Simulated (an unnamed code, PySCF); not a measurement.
# How long does CCSD(T) take for C4H10AlNO?

C4H10AlNO (SMILES C=C[N](C)[AlH][O]C) has 17 atoms, and is taken here as neutral and with spin multiplicity 1. A run at the CCSD(T)/def2-SVP level (152 basis functions) took 36 s in the unnamed code, on 4 threads of an Arm Neoverse V1.

Neighbour distances include: Al–O 1.68 Å, Al–N 1.81 Å, C–O 1.39 Å, C–N 1.39 to 1.45 Å. Single points, run with the unnamed code. Each one ran with 4 threads of an Arm Neoverse V1.

| Method | Basis | Energy (hartree) | Correlation energy (hartree) | Wall time | Notes |
| --- | --- | --- | --- | --- | --- |
| MP2 | def2-TZVPP (368 functions) | −529.89190 | −1.19969 | 10 s | 11 frozen orbitals |
| CCSD(T) | def2-SVP (152 functions) | −529.34730 | −1.06828 | 36 s | 11 frozen orbitals |

No ratio is drawn from the two times, since the runs differ in settings.

Another geometry was used too. Neighbour distances include: Al–O 1.64 Å, Al–N 1.82 Å, C–O 1.40 Å, C–N 1.38 to 1.45 Å. NMR calculation with field gradients, computed with PySCF 2.14.0 (with in-house routines). Settings: pcSseg-1 (176 functions); density fitting; PBE0. Result: mean C shielding 106.3 ppm, mean H shielding 27.69 ppm, HOMO–LUMO gap 5.63 eV.

Another geometry was used too. Neighbour distances include: Al–O 1.65 Å, Al–N 1.84 Å, C–O 1.40 Å, C–N 1.37 to 1.45 Å. Single point, computed with the unnamed code. Settings: def2-SVP (152 functions); no search from other starts. r²SCAN-D4 took 2.3 s on 4 threads of an Arm Neoverse V1. Result: energy −530.38501 hartree.

The CCSD(T)/def2-SVP run was launched with `dft run input.yaml --threads 4 --pin off --max-ram 7830MiB --events-out events.jsonl --progress --plain --runs-dir runs`.

Times are wall-clock times, each measured once on a shared host, where other jobs can slow it. The unnamed code was a development build of December 2026, and later builds may differ in speed. Unless noted, its times include a search for a lower state from other starts. The results hold for the settings shown, and need not be converged.
